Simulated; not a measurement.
# CH7AlGe at 2 levels of theory: results, times and hardware

CH7AlGe (SMILES [CH3][AlH2-][GeH2+]) has 10 atoms, and is taken here as neutral and with spin multiplicity 1. A run at the r²SCAN-D4/def2-SVP level (99 basis functions) needed 3.0 s, on 2 threads of an Arm Neoverse N1. Every run below took under ten seconds.

Neighbour distances include: Al–Ge 2.54 Å, Al–C 1.98 Å, Ge–H 1.59 Å, Al–H 1.55 to 1.63 Å. Single points, computed with an electronic-structure code. Each run used 2 threads of an Arm Neoverse N1.
- r²SCAN-D4 (def2-SVP, 99 functions; no search from other starts): 3.0 s; energy −2361.26656 hartree
- HF (STO-3G, 39 functions): 0.26 s; energy −2332.16793 hartree

No cost ratio is given, since the runs differ in settings.

The r²SCAN-D4/def2-SVP run was launched with `dft run input.yaml --threads 2 --pin off --max-ram 4350MiB --events-out events.jsonl --progress --plain --runs-dir runs`.

Each time is the wall time of a single run on a shared host, where other jobs can slow it. The program was a development build of December 2026, and later builds may differ in speed. Unless noted, its times include a search for a lower state from other starts. Results belong to these settings; their convergence is not shown here.
